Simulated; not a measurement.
Timings for ZrS3: PBE, CCSD(T) and more

ZrS3 has 4 atoms, and is taken here with a charge of −1 and with spin multiplicity 2. A run at the CCSD(T)/def2-SVPD level (115 basis functions) took 33 s, on 4 threads of an Arm Neoverse V1, building on an earlier run. Every run below took under a minute.

Neighbour distances: Zr–S 2.33 Å. Single points, run with an electronic-structure code. Settings: unrestricted; no search from other starts. Hardware for each run: 4 threads of an Arm Neoverse V1.

Method        Basis                       Energy (hartree)  Correlation energy (hartree)  Wall time  Notes
PBE-D4        def2-TZVPD (178 functions)  −1241.39705       –                             3.5 s      core potential; started from an earlier run
B97M-V        def2-TZVPD (178 functions)  −1241.58393       –                             14 s       core potential; started from an earlier run
r²SCAN-D4     def2-TZVPD (178 functions)  −1241.82627       –                             8.5 s      core potential; started from an earlier run
HF            STO-3G (54 functions)       −4682.80769       –                             0.60 s
B3LYP-D4      def2-TZVPD (178 functions)  −1241.95257       –                             6.0 s      core potential; started from an earlier run
CAM-B3LYP-D4  def2-TZVPD (178 functions)  −1241.85366       –                             15 s       core potential; started from an earlier run
PBE0-D4       def2-TZVPD (178 functions)  −1241.44772       –                             6.0 s      core potential; started from an earlier run
B2PLYP        def2-TZVPD (178 functions)  −1241.39958       –                             11 s       15 frozen orbitals; core potential; started from an earlier run
MP2           def2-TZVPD (178 functions)  −1240.14787       −0.80790                      5.5 s      15 frozen orbitals; core potential; started from an earlier run
RPA@PBE       def2-TZVPD (178 functions)  −1240.56928       −1.31080                      6.0 s      15 frozen orbitals; core potential; started from an earlier run
CCSD(T)       def2-SVPD (115 functions)   −1239.66126       −0.72126                      33 s       15 frozen orbitals; core potential; started from an earlier run

No ratio to PBE-D4/def2-TZVPD is drawn for the higher levels, because of different settings or a start from an earlier run. The highest filled level lies above zero in at least one run, where the extra charge is then held only by the finite basis. ⟨S²⟩ of the unrestricted determinant reaches 1.14, against 0.75 for a pure spin state. The T1 diagnostic reaches 0.061, so coupled cluster is less dependable here than usual.

The CCSD(T)/def2-SVPD run was launched with:
    dft run in.yaml --threads 4 --pin off --events-out ev --progress --plain --max-ram 3916MiB

Times are wall-clock times, each measured once on a host shared with other jobs, which makes it rough. The times of the program are those of a development build of December 2026. Results belong to these settings; their convergence is not shown here.
